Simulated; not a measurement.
The cost of calculations on Cu3Cd

The system is a crystal of composition Cu3Cd. A relaxation of cell and atoms at the r²SCAN level (4 atoms, 6×6×4 k mesh) took 37 s, on 1 thread of a virtual AMD Turin (Zen 5). Every run below took under a minute.

Starting cell: 4 atoms, space group P6/mmm, edges of 3.974, 3.974 and 4.194 Å, angles of 90°, 90° and 120°, 14.34 Å³ per atom. Relaxations of cell and atoms, computed with an electronic-structure code. Settings: a 6×6×4 k mesh; no spin polarisation.

Method  Basis        Relaxed volume (Å³/atom)  Gap (eV)  Wall time  Hardware
PBE     PAW, 420 eV  21.80                     none      50 s       1 thread, Arm Neoverse V2
r²SCAN  PAW, 500 eV  20.70                     none      37 s       1 thread, virtual AMD Turin (Zen 5)

No ratio is drawn from the two times, since the runs differ in hardware and settings.

The r²SCAN run was launched with:
    dft run input.yaml --threads 1 --pin off --max-ram 3072MiB --backend cpu --events-out ev --progress --plain --runs-dir out

Times are wall-clock times, each measured once on a shared host, where other jobs can slow it. The program was a development build of December 2026, and later builds may differ in speed. Results belong to these settings; their convergence is not shown here.
